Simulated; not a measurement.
# The cost of calculations on Hf2Ti2Ge3

The system is a crystal of composition Hf2Ti2Ge3. A run at the r²SCAN level (7 atoms, 12×12×12 k mesh) needed 2.3 min, on 1 thread of an Intel Xeon Platinum 8488C (Sapphire Rapids).

Starting cell: 7 atoms, space group R-3m, edges of 11.008 Å, angles of 20°, 19.46 Å³ per atom. Relaxation of cell and atoms, run with an electronic-structure code. Settings: plane waves to 420 eV with PAW; a 12×12×12 k mesh; no spin polarisation. PBE took 6.1 min on 1 thread of an Intel Xeon Platinum 8488C (Sapphire Rapids). Result: relaxed volume 19.51 Å³/atom, no gap.

Another cell: 7 atoms, space group R-3m, edges of 11.152 Å, angles of 19.6°, 19.51 Å³ per atom. Single point with forces and stress, computed with an electronic-structure code. Settings: plane waves to 500 eV with PAW; a 12×12×12 k mesh; no spin polarisation. r²SCAN took 2.3 min on 1 thread of an Intel Xeon Platinum 8488C (Sapphire Rapids). Result: no gap, pressure −1.4 GPa, largest force 0.204 eV/Å.

The r²SCAN run was launched with `dft run input.yaml --threads 1 --pin off --max-ram 2560MiB --backend cpu --events-out ev --progress --plain --runs-dir out`.

Each time is the wall time of a single run on a host shared with other jobs, which makes it rough. The program was a development build of December 2026, and later builds may differ in speed. The results hold for the settings shown, and need not be converged.
